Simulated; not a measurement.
# C5H6N2S: results and run times by method

C5H6N2S (SMILES C=C(C)c1cnns1) has 14 atoms, and is taken here as neutral and with spin multiplicity 1. A run at the r²SCAN-D4/def2-SVP level (146 basis functions) needed 2.1 s, on 4 threads of an Arm Neoverse V1. Every run below took under ten seconds.

Neighbour distances include: N–S 1.65 Å, C–S 1.73 Å, N–N 1.26 Å, C–N 1.33 Å. Single points, run with an electronic-structure code. Hardware for each run: 4 threads of an Arm Neoverse V1.
- r²SCAN-D4 (def2-SVP, 146 functions; no search from other starts): 2.1 s; energy −701.22912 hartree
- HF (STO-3G, 50 functions): 0.22 s; energy −691.09328 hartree

No ratio is drawn from the two times, since the runs differ in settings.

The r²SCAN-D4/def2-SVP run was launched with `dft run input.yaml --threads 4 --pin off --max-ram 7830MiB --events-out events.jsonl --progress --plain --runs-dir runs`.

Times are wall-clock times, each measured once on a shared host, where other jobs can slow it. The times of the program are those of a development build of December 2026. Unless noted, its times include a search for a lower state from other starts. The results hold for the settings shown, and need not be converged.
